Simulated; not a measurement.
# GeNH5O at 12 levels of theory: results, times and hardware

GeNH5O has 8 atoms, and is taken here as neutral and with spin multiplicity 1. A run at the CCSD(T)/def2-TZVPP level (180 basis functions) took 39 s, on 4 threads of an Arm Neoverse V1. Every run below took under a minute.

Neighbour distances include: Ge–O 1.78 Å, Ge–N 1.83 Å, Ge–H 1.54 Å, O–H 0.96 Å. The geometry need not be a minimum. Single points, computed with an electronic-structure code. Each one ran with 4 threads of an Arm Neoverse V1.

| Method | Basis | Energy (hartree) | Correlation energy (hartree) | HOMO–LUMO gap (eV) | Wall time | Notes |
| --- | --- | --- | --- | --- | --- | --- |
| LDA | def2-TZVPP (180 functions) | −2205.90039 | – | – | 0.70 s |  |
| PBE-D4 | def2-TZVPP (180 functions) | −2209.61565 | – | – | 1.0 s |  |
| B97M-V | def2-TZVPP (180 functions) | −2209.66045 | – | – | 4.4 s |  |
| r²SCAN-D4 | def2-TZVPP (180 functions) | −2210.00404 | – | – | 2.5 s |  |
| HF | STO-3G (33 functions) | −2182.25948 | – | – | 0.10 s |  |
| B3LYP-D4 | def2-TZVPP (180 functions) | −2210.13920 | – | – | 1.5 s |  |
| PBE0-D4 | def2-TZVPP (180 functions) | −2209.67503 | – | 8.27 | 1.6 s |  |
| ωB97M-V | def2-TZVPP (180 functions) | −2209.91147 | – | – | 5.0 s |  |
| B2PLYP | def2-TZVPP (180 functions) | −2209.62012 | – | – | 2.7 s | 11 frozen orbitals |
| MP2 | def2-QZVPP (353 functions) | −2208.75981 | −1.02238 | – | 10 s | 11 frozen orbitals |
| RPA@PBE | def2-TZVPP (180 functions) | −2208.77117 | −1.13539 | – | 2.5 s | 11 frozen orbitals |
| CCSD(T) | def2-TZVPP (180 functions) | −2208.45341 | −0.76510 | – | 39 s | 11 frozen orbitals |

At the same numerical settings on the same kind of machine, B2PLYP/def2-TZVPP took about 2.7 times as long as PBE-D4/def2-TZVPP, RPA@PBE/def2-TZVPP about 2.5 times and CCSD(T)/def2-TZVPP about 39 times. No ratio to PBE-D4/def2-TZVPP is drawn for MP2/def2-QZVPP, since the runs differ in settings.

The CCSD(T)/def2-TZVPP run was launched with `dft run in.yaml --threads 4 --pin off --events-out ev --progress --plain --max-ram 9574MiB`.

Times are wall-clock times, each measured once on a host shared with other jobs, which makes it rough. The program was a development build of December 2026, and later builds may differ in speed. Unless noted, its times include a search for a lower state from other starts. Results belong to these settings; their convergence is not shown here.
